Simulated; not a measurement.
# The cost of calculations on TiSi47C48

The system is a supercell of composition TiSi47C48 with a charge of −1 per cell. A run at the HSE06 level (96 atoms, 1×1×1 shifted k mesh) finished in 53 s, on one NVIDIA H100 GPU and 4 threads of an AMD EPYC 7R13 (Zen 3), building on an earlier run. Every run below took under a minute.

Cell: 96 atoms, edges of 10.718, 10.718 and 10.129 Å, angles of 90°, 90° and 120°, 10.50 Å³ per atom. Single points with forces, computed with an electronic-structure code. Settings: spin-polarised; total moment held. Each run used one NVIDIA H100 GPU and 4 threads of an AMD EPYC 7R13 (Zen 3).
- PBE (plane waves to 420 eV with PAW (an earlier set); 2×2×2 shifted mesh; started from an earlier run; also populations, field gradients and analysis of states): 16 s; gap 0.07 eV, largest force 0.094 eV/Å, net moment 1.00 μB
- r²SCAN (plane waves to 500 eV with PAW (an earlier set); 1×1×1 shifted mesh): 3.1 s; gap 0.55 eV, largest force 0.245 eV/Å, net moment 1.00 μB
- HSE06 (plane waves to 420 eV with PAW (an earlier set); 1×1×1 shifted mesh; started from an earlier run; also populations, field gradients and analysis of states): 53 s; largest force 0.333 eV/Å

No ratio to PBE is drawn for r²SCAN or HSE06, since the runs differ in settings. At one k point in this cell, the results of HSE06 may be off.

Times are wall-clock times, each measured once on a host shared with other jobs, which makes it rough. Other jobs may have used the GPU too. The times of the program are those of a development build of December 2026. With spin, its times can include a search for a lower state. Gaps lie between the cell's highest filled and lowest empty level on the k mesh. Some runs may not have reached the lowest state. Results belong to these settings; their convergence is not shown here.
